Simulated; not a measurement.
What PBE and r²SCAN cost for IrGa2

The system is a crystal of composition IrGa2. A run at the r²SCAN level (3 atoms, 10×10×10 k mesh) took 8.0 s, on 1 thread of an Intel Xeon at 2.7 GHz.

Cell: 3 atoms, space group Fm-3m, edges of 4.202 Å, angles of 60°, 17.48 Å³ per atom. Single points with forces and stress, computed with an electronic-structure code. Settings: a 10×10×10 k mesh; no spin polarisation. Hardware for each run: 1 thread of an Intel Xeon at 2.7 GHz.

Method  Basis        Gap (eV)  Pressure (GPa)  Wall time  Notes
PBE     PAW, 420 eV  none      0.0             38 s       also bands on a path, DOS, Bader charges, populations and fields on a grid
r²SCAN  PAW, 500 eV  none      −4.6            8.0 s

No ratio is drawn from the two times, since the runs differ in settings.

The r²SCAN run was launched with:
    dft run input.yaml --threads 1 --pin off --max-ram 2560MiB --backend cpu --events-out ev --progress --plain --runs-dir out

Each time is the wall time of a single run on a host shared with other jobs, which makes it rough. The program was a development build of December 2026, and later builds may differ in speed. Results belong to these settings; their convergence is not shown here.
